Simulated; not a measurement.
CH8BFO at 12 levels of theory: results, times and hardware

CH8BFO has 12 atoms, and is taken here as neutral and with spin multiplicity 1. A run at the CCSD(T)/def2-TZVPP level (236 basis functions) took 1.7 min, on 4 threads of an Arm Neoverse V2.

Neighbour distances include: B–F 1.48 Å, B–C 1.74 Å, O–H 0.97 to 1.20 Å, C–H 1.09 to 1.11 Å. No bond of normal length joins CH5BF and H3O, which come within 1.44 Å. The geometry comes from a search for a transition state. Single points, run with an electronic-structure code. Each one ran with 4 threads of an Arm Neoverse V2.

Method     Basis                       Energy (hartree)  Correlation energy (hartree)  HOMO–LUMO gap (eV)  Wall time  Notes
BLYP-D4    def2-TZVPP (236 functions)  −242.85408        –                             –                   1.6 s
PBE-D4     def2-TZVPP (236 functions)  −242.63819        –                             –                   1.4 s
B97M-V     def2-TZVPP (236 functions)  −242.85875        –                             –                   6.5 s
r²SCAN-D4  def2-TZVPP (236 functions)  −242.79325        –                             –                   2.9 s
HF         STO-3G (28 functions)       −238.20172        –                             –                   0.10 s
B3LYP-D4   def2-TZVPP (236 functions)  −242.93718        –                             –                   1.8 s
PBE0-D4    def2-TZVPP (236 functions)  −242.65196        –                             8.00                1.8 s
ωB97M-V    def2-TZVPP (236 functions)  −242.80545        –                             –                   6.0 s
B2PLYP     def2-TZVPP (236 functions)  −242.73590        –                             –                   3.9 s      4 frozen orbitals
MP2        def2-QZVPP (468 functions)  −242.48975        −0.92898                      –                   21 s       4 frozen orbitals
RPA@PBE    def2-TZVPP (236 functions)  −242.89154        −1.38957                      –                   4.3 s      4 frozen orbitals
CCSD(T)    def2-TZVPP (236 functions)  −242.47468        −0.92528                      –                   1.7 min    4 frozen orbitals

At the same numerical settings on the same kind of machine, B2PLYP/def2-TZVPP took about 2.8 times as long as PBE-D4/def2-TZVPP, RPA@PBE/def2-TZVPP about 3.0 times and CCSD(T)/def2-TZVPP about 73 times. No ratio to PBE-D4/def2-TZVPP is drawn for MP2/def2-QZVPP, since the runs differ in settings.

The CCSD(T)/def2-TZVPP run was launched with:
    dft run in.yaml --threads 4 --pin off --events-out ev --progress --plain --max-ram 9574MiB

Each time is the wall time of a single run on a shared host, where other jobs can slow it. The times of the program are those of a development build of December 2026. Unless noted, its times include a search for a lower state from other starts. The results hold for the settings shown, and need not be converged.
